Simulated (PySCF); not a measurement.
# TbN3H8O at 2 levels of theory: results, times and hardware

TbN3H8O has 13 atoms, and is taken here with a charge of +1 and with spin multiplicity 1. A run at the M06-L level (126 basis functions) needed 17 s in PySCF, on 2 threads of an Arm Neoverse V1, building on an earlier run. Every run below took under a minute.

Neighbour distances include: Tb–O 2.33 Å, Tb–N 2.06 Å, Tb–H 2.78 to 2.79 Å, O–H 0.97 Å. Single points with forces, computed with PySCF 2.14.0. Settings: Tb lcecp-2-SVP with ECP53, N def2-SVP, H def2-SVP, O def2-SVP (126 functions); density fitting; 7 f electrons in the core, outside the multiplicity; started from an earlier run. Each one ran with 2 threads of an Arm Neoverse V1.
- BLYP: 11 s; energy −287.29396 hartree, HOMO–LUMO gap 4.30 eV
- M06-L: 17 s; energy −287.37315 hartree, HOMO–LUMO gap 5.10 eV

No ratio is drawn from the two times, because of a start from an earlier run.

The M06-L run was launched with `OMP_NUM_THREADS=2 python run.py`.

Times are wall-clock times, each measured once on a host shared with other jobs, which makes it rough. The results hold for the settings shown, and need not be converged.
